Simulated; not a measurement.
# Timings for CH6NNbO3: PBE, PBE0 and more

CH6NNbO3 has 12 atoms, and is taken here as neutral and with spin multiplicity 3, which need not be its ground state. A run at the PBE0-D4/def2-TZVP level (231 basis functions) took 23 s, on 4 threads of an Arm Neoverse V1. Every run below took under a minute.

Neighbour distances include: Nb–O 1.91 to 1.93 Å, Nb–N 1.76 Å, C–N 1.42 Å, O–H 0.96 to 0.97 Å. Single points, run with an electronic-structure code. Settings: def2-TZVP (231 functions); unrestricted; no search from other starts; core potential. Each run used 4 threads of an Arm Neoverse V1.
- PBE-D4 (started from an earlier run): 6.5 s; energy −378.98170 hartree
- r²SCAN-D4 (started from an earlier run): 27 s; energy −379.17372 hartree
- PBE0-D4: 23 s; energy −378.93933 hartree

No ratio to PBE-D4 is drawn for r²SCAN-D4 or PBE0-D4, because of different settings or a start from an earlier run.

The PBE0-D4 run was launched with `dft run in.yaml --threads 4 --pin off --events-out ev --progress --plain --max-ram 4787MiB`.

Each time is the wall time of a single run on a host shared with other jobs, which makes it rough. The times of the program are those of a development build of December 2026. Results belong to these settings; their convergence is not shown here.
